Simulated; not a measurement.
The cost of calculations on Sn2NH7

Sn2NH7 (SMILES [NH3+][SnH-][SnH3]) has 10 atoms, and is taken here as neutral and with spin multiplicity 3, which need not be its ground state. A run at the PBE0/def2-TZVPD level (212 basis functions) took 13 s, on 2 threads of an Arm Neoverse V2. Every run below took under a minute.

Neighbour distances: Sn–Sn 2.88 Å, Sn–N 2.41 Å, Sn–H 1.72 to 1.79 Å, N–H 1.02 Å. Single point, run with an electronic-structure code. Settings: def2-TZVPD (212 functions); unrestricted; core potential. PBE0 took 13 s on 2 threads of an Arm Neoverse V2. Result: energy −487.42720 hartree.

Another geometry was used too. Neighbour distances: Sn–Sn 2.83 Å, Sn–N 2.43 Å, Sn–H 1.68 to 1.79 Å, N–H 1.01 Å. Single point, computed with an electronic-structure code. Settings: def2-SVP (101 functions); unrestricted; no search from other starts; core potential. r²SCAN-D4 took 3.3 s on 2 threads of an Arm Neoverse V2. Result: energy −487.51831 hartree.

The PBE0/def2-TZVPD run was launched with:
    dft run input.yaml --threads 2 --pin off --max-ram 4350MiB --events-out events.jsonl --progress --plain --runs-dir runs

Each time is the wall time of a single run on a host shared with other jobs, which makes it rough. The times of the program are those of a development build of December 2026. Unless noted, its times include a search for a lower state from other starts. Results belong to these settings; their convergence is not shown here.
